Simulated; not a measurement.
# What PBE and CCSD(T) cost for AlSiH5OF2

AlSiH5OF2 has 10 atoms, and is taken here as neutral and with spin multiplicity 1. A run at the CCSD(T)/def2-TZVPP level (247 basis functions) needed 2.6 min, on 4 threads of an Arm Neoverse V1.

Neighbour distances include: Al–F 1.66 to 1.68 Å, Si–O 1.72 Å, Al–O 1.93 Å, Si–H 1.47 to 1.48 Å. The geometry need not be a minimum. Single points, computed with an electronic-structure code. Each one ran with 4 threads of an Arm Neoverse V1.

| Method | Basis | Energy (hartree) | Correlation energy (hartree) | HOMO–LUMO gap (eV) | Wall time | Notes |
| --- | --- | --- | --- | --- | --- | --- |
| LDA | def2-TZVPP (247 functions) | −806.13725 | – | – | 1.2 s |  |
| PBE-D4 | def2-TZVPP (247 functions) | −809.63216 | – | – | 1.9 s |  |
| B97M-V | def2-TZVPP (247 functions) | −809.97433 | – | – | 8.5 s |  |
| r²SCAN-D4 | def2-TZVPP (247 functions) | −810.03081 | – | – | 4.3 s |  |
| HF | STO-3G (38 functions) | −797.57497 | – | – | 0.15 s |  |
| B3LYP-D4 | def2-TZVPP (247 functions) | −810.26453 | – | – | 2.6 s |  |
| PBE0-D4 | def2-TZVPP (247 functions) | −809.68937 | – | 7.74 | 3.0 s |  |
| ωB97M-V | def2-TZVPP (247 functions) | −810.08599 | – | – | 8.0 s |  |
| PBE-QIDH | def2-TZVPP (247 functions) | −809.48925 | – | – | 5.5 s | 13 frozen orbitals |
| MP2 | def2-QZVPP (461 functions) | −808.95776 | −1.04727 | – | 23 s | 13 frozen orbitals |
| RPA@PBE | def2-TZVPP (247 functions) | −809.34236 | −1.53313 | – | 4.8 s | 13 frozen orbitals |
| CCSD(T) | def2-TZVPP (247 functions) | −808.89970 | −1.02049 | – | 2.6 min | 13 frozen orbitals |

At the same numerical settings on the same kind of machine, PBE-QIDH/def2-TZVPP took about 3.0 times as long as PBE-D4/def2-TZVPP, RPA@PBE/def2-TZVPP about 2.6 times and CCSD(T)/def2-TZVPP about 85 times. No ratio to PBE-D4/def2-TZVPP is drawn for MP2/def2-QZVPP, since the runs differ in settings.

The CCSD(T)/def2-TZVPP run was launched with `dft run in.yaml --threads 4 --pin off --events-out ev --progress --plain --max-ram 9574MiB`.

Each time is the wall time of a single run on a host shared with other jobs, which makes it rough. The program was a development build of December 2026, and later builds may differ in speed. Unless noted, its times include a search for a lower state from other starts. Results belong to these settings; their convergence is not shown here.
